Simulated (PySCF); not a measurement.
# C6H8O3 at 2 levels of theory: results, times and hardware

C6H8O3 (SMILES O=COC1=COCCC1) has 17 atoms, and is taken here as neutral and with spin multiplicity 1. An NMR calculation at the PBE0/pcSseg-1 level (193 basis functions) needed 33 s in PySCF, on 1 thread of an Arm Neoverse V1. Every run below took under a minute.

Neighbour distances: C–O 1.20 to 1.42 Å, C–C 1.33 to 1.53 Å, C–H 1.08 to 1.11 Å. NMR calculations with field gradients, computed with PySCF 2.14.0 (with in-house routines). Settings: density fitting. Hardware for each run: 1 thread of an Arm Neoverse V1.

| Method | Basis | Mean C shielding (ppm) | Mean H shielding (ppm) | HOMO–LUMO gap (eV) | Wall time |
| --- | --- | --- | --- | --- | --- |
| PBE0 | pcSseg-1 (193 functions) | 92.5 | 27.59 | 6.19 | 33 s |
| WP04 | cc-pVDZ (166 functions) | 99.5 | 28.10 | 5.09 | 30 s |

No ratio is drawn from the two times, since the runs differ in settings.

Times are wall-clock times, each measured once on a shared host, where other jobs can slow it. Results belong to these settings; their convergence is not shown here.
